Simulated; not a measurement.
# What PBE and PBE0 cost for Na3Li

Na3Li has 4 atoms, and is taken here as neutral and with spin multiplicity 3, which need not be its ground state. A run at the PBE0/def2-TZVPD level (122 basis functions) needed 2.6 s, on 4 threads of an Intel Xeon at 2.6 GHz. Every run below took under ten seconds.

Neighbour distances: Na–Na 3.60 Å, Na–Li 3.23 to 3.33 Å. Single points, computed with an electronic-structure code. Settings: def2-TZVPD (122 functions); unrestricted; no search from other starts. Each run used 4 threads of an Intel Xeon at 2.6 GHz.

| Method | Energy (hartree) | Wall time | Notes |
| --- | --- | --- | --- |
| PBE | −494.00973 | 1.6 s | started from an earlier run |
| r²SCAN | −494.27608 | 3.4 s | started from an earlier run |
| PBE0 | −494.05469 | 2.6 s |  |

No ratio to PBE is drawn for r²SCAN or PBE0, because of different settings or a start from an earlier run.

The PBE0 run was launched with `dft run in.yaml --threads 4 --pin off --events-out ev --progress --plain --max-ram 3916MiB`.

Each time is the wall time of a single run on a host shared with other jobs, which makes it rough. The times of the program are those of a development build of December 2026. Results belong to these settings; their convergence is not shown here.
